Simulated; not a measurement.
# What r²SCAN and HSE06 cost for Li30CuCl32

The system is a supercell of composition Li30CuCl32 with a charge of −1 per cell. A run at the HSE06 level (63 atoms, 1×1×1 shifted k mesh) took 19 s, on one NVIDIA GB300 GPU and 8 threads of an Arm Neoverse V2.

Cell: 63 atoms, edges of 10.133 Å, angles of 90°, 16.51 Å³ per atom. Single points with forces, populations and analysis of states, computed with an electronic-structure code. Settings: a 1×1×1 shifted k mesh; no spin polarisation; symmetry off. Each one ran with one NVIDIA GB300 GPU and 8 threads of an Arm Neoverse V2.

| Method | Basis | Gap (eV) | Largest force (eV/Å) | Wall time |
| --- | --- | --- | --- | --- |
| r²SCAN | PAW, 500 eV | 4.18 | 0.107 | 5.4 s |
| HSE06 | PAW, 420 eV | 5.84 | 0.191 | 19 s |

No cost ratio is given, since the runs differ in settings.

The HSE06 run was launched with `dft run in.yaml --threads 8 --pin off --max-ram 118750MiB --runs-dir r --events-out ev --progress --plain --backend cuda --devices 0,`.

Each time is the wall time of a single run on a shared host, where other jobs can slow it. Other jobs may have used the GPU too. The times of the program are those of a development build of December 2026. Gaps lie between the cell's highest filled and lowest empty level on the k mesh. Results belong to these settings; their convergence is not shown here.
